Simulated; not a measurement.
# C3H5FN2Si: results and run times by method

C3H5FN2Si (SMILES Fc1nc[nH]c1[SiH3]) has 12 atoms, and is taken here as neutral and with spin multiplicity 1. A run at the CCSD(T)/def2-SVP level (127 basis functions) needed 22 s, on 2 threads of an Intel Xeon Platinum 8259CL (Cascade Lake). Every run below took under a minute.

Neighbour distances include: Si–C 1.87 Å, C–F 1.33 Å, C–N 1.33 to 1.40 Å, C–C 1.40 Å. Single points, run with an electronic-structure code. Each run used 2 threads of an Intel Xeon Platinum 8259CL (Cascade Lake).

| Method | Basis | Energy (hartree) | Correlation energy (hartree) | Wall time | Notes |
| --- | --- | --- | --- | --- | --- |
| MP2 | def2-TZVPP (298 functions) | −615.14757 | −1.24311 | 12 s | 11 frozen orbitals |
| CCSD(T) | def2-SVP (127 functions) | −614.49800 | −1.07351 | 22 s | 11 frozen orbitals |

No cost ratio is given, since the runs differ in settings.

Another geometry was used too. Neighbour distances include: Si–C 1.87 Å, C–F 1.33 Å, C–N 1.31 to 1.38 Å, C–C 1.38 Å. Single point, computed with an electronic-structure code. Settings: def2-SVP (127 functions); no search from other starts. r²SCAN-D4 took 2.5 s on 2 threads of an Intel Xeon Platinum 8259CL (Cascade Lake). Result: energy −615.62707 hartree, HOMO–LUMO gap 5.16 eV.

The CCSD(T)/def2-SVP run was launched with `dft run input.yaml --threads 2 --pin off --max-ram 5220MiB --events-out events.jsonl --progress --plain --runs-dir runs`.

Times are wall-clock times, each measured once on a host shared with other jobs, which makes it rough. The program was a development build of December 2026, and later builds may differ in speed. Unless noted, its times include a search for a lower state from other starts. Results belong to these settings; their convergence is not shown here.
